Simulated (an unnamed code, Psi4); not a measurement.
# Timings for CH4BO: PBE, CCSD(T) and more

CH4BO (SMILES CB[O]) has 7 atoms, and is taken here as neutral and with spin multiplicity 2. A run at the CCSD(T)/def2-TZVP level (117 basis functions) needed 1.9 min in the unnamed code, on 1 thread of an AMD EPYC (Zen 3).

Neighbour distances: B–O 1.29 Å, B–C 1.60 Å, C–H 1.10 Å, B–H 1.23 Å. Single points, run with the unnamed code. Settings: unrestricted. Each run used 1 thread of an AMD EPYC (Zen 3).
- PBE0 (def2-TZVPD, 150 functions; also forces): 14 s; energy −140.46027 hartree, dipole 2.04 D
- CCSD(T) (def2-TZVP, 117 functions; 3 frozen orbitals): 1.9 min; energy −140.32666 hartree, correlation energy −0.51846 hartree

No ratio is drawn from the two times, since the runs differ in settings.

Another geometry was used too. Neighbour distances: B–O 1.36 Å, B–C 1.56 Å, C–H 1.09 to 1.10 Å, B–H 1.21 Å. Single point, computed with Psi4 1.11. Settings: def2-SVP (62 functions); unrestricted; density fitting; PBE-D3(BJ). Result: energy −140.28662 hartree, dipole 2.04 D.

Another geometry was used too. Neighbour distances: B–O 1.24 Å, B–C 1.66 Å, C–H 1.08 Å, B–H 1.20 Å. Single point, run with the unnamed code. Settings: def2-SVP (62 functions); unrestricted; no search from other starts. r²SCAN-D4 took 4.5 s on 1 thread of an AMD EPYC (Zen 3). Result: energy −140.38293 hartree.

The CCSD(T)/def2-TZVP run was launched with `dft run input.yaml --threads 1 --pin off --max-ram 2610MiB --events-out events.jsonl --progress --plain --runs-dir runs`.

Each time is the wall time of a single run on a host shared with other jobs, which makes it rough. The times of the unnamed code are those of a development build of December 2026. Unless noted, its times include a search for a lower state from other starts. The results hold for the settings shown, and need not be converged.
